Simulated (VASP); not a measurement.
# Si4Cl: results and run times by method

The system is a slab of composition Si4Cl. A run at the r²SCAN-D3(BJ) level (5 atoms, 9×9×1 k mesh) needed 40 min in VASP, with 1 MPI rank on an AMD EPYC (Zen 5).

Cell: 5 atoms, edges of 3.833, 3.833 and 21.008 Å, angles of 90°, 90° and 120°. Single points with forces, stress and populations, run with VASP 6.6.1. Settings: a 9×9×1 k mesh; spin-polarised.

| Method | Basis | Gap (eV) | Largest force (eV/Å) | Net moment (μB) | Wall time | Hardware |
| --- | --- | --- | --- | --- | --- | --- |
| PBE-D3(BJ) | PAW (Cl, Si), 400 eV | none | 1.500 | 1.00 | 13 min | 1 MPI rank, Intel Xeon |
| r²SCAN-D3(BJ) | PAW (Cl, Si), 440 eV | none | 1.687 | 1.00 | 40 min | 1 MPI rank, AMD EPYC (Zen 5) |

No ratio is drawn from the two times, since the runs differ in hardware and settings. The forces show that the atoms are well away from equilibrium. The time of r²SCAN-D3(BJ) includes a first step with PBE, which took 10 min.

Each step of the r²SCAN-D3(BJ) run was launched with `mpirun -np 1 vasp_std > vasp.out`.

Times are wall-clock times, each measured once on a shared host, where other jobs can slow it. The results hold for the settings shown, and need not be converged.
